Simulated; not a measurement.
# The cost of calculations on In7Al9N16

The system is a periodic cell of composition In7Al9N16. A run at the HSE06 level (96 atoms, 1×1×1 k mesh) took 7.1 min, on 7 threads of an Arm Neoverse V2.

Cell: 96 atoms, space group P1, edges of 9.854, 11.377 and 10.648 Å, angles of 90°, 12.43 Å³ per atom. Single point with forces, populations and analysis of states, run with an electronic-structure code. Settings: plane waves to 420 eV with PAW; a 1×1×1 k mesh; no spin polarisation. HSE06 took 7.1 min on 7 threads of an Arm Neoverse V2. Result: gap 2.94 eV, largest force 0.166 eV/Å.

Starting cell: 96 atoms, space group P1, edges of 9.900, 11.431 and 10.610 Å, angles of 90°, 12.51 Å³ per atom. Relaxation of the atoms and part of the cell, computed with an electronic-structure code. Further output: populations. Settings: plane waves to 420 eV with PAW; a 1×1×1 shifted k mesh; no spin polarisation; symmetry off. PBEsol took 1.8 min on 7 threads of an Arm Neoverse V2. Result: relaxed volume 12.43 Å³/atom, gap 2.58 eV.

Times are wall-clock times, each measured once on a shared host, where other jobs can slow it. The times of the program are those of a development build of December 2026. Gaps are read on the k mesh, which can miss the band edges. Results belong to these settings; their convergence is not shown here.
